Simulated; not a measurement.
# Timings for C3H8BBr: r²SCAN, CCSD(T) and more

C3H8BBr has 13 atoms, and is taken here as neutral and with spin multiplicity 1. A run at the CCSD(T)/def2-SVP level (128 basis functions) took 64 s, on 2 threads of an AMD EPYC (Zen 3).

Neighbour distances include: C–Br 2.06 Å, B–Br 2.29 Å, C–C 1.50 to 1.52 Å, B–C 1.56 Å. Single points, computed with an electronic-structure code. Each one ran with 2 threads of an AMD EPYC (Zen 3).

| Method | Basis | Energy (hartree) | Correlation energy (hartree) | Wall time | Notes |
| --- | --- | --- | --- | --- | --- |
| MP2 | def2-TZVPP (284 functions) | −2716.30982 | −0.91202 | 27 s | 13 frozen orbitals |
| CCSD(T) | def2-SVP (128 functions) | −2715.75771 | −0.83082 | 64 s | 13 frozen orbitals |

No cost ratio is given, since the runs differ in settings.

Another geometry was used too. Neighbour distances include: C–Br 2.01 Å, B–Br 2.17 Å, C–C 1.50 to 1.53 Å, B–C 1.56 Å. Single point, computed with an electronic-structure code. Settings: def2-SVP (128 functions); no search from other starts. r²SCAN-D4 took 5.1 s on 2 threads of an AMD EPYC (Zen 3). Result: energy −2717.60381 hartree, HOMO–LUMO gap 5.91 eV.

The CCSD(T)/def2-SVP run was launched with `dft run input.yaml --threads 2 --pin off --max-ram 5220MiB --events-out events.jsonl --progress --plain --runs-dir runs`.

Each time is the wall time of a single run on a shared host, where other jobs can slow it. The program was a development build of December 2026, and later builds may differ in speed. Unless noted, its times include a search for a lower state from other starts. Results belong to these settings; their convergence is not shown here.
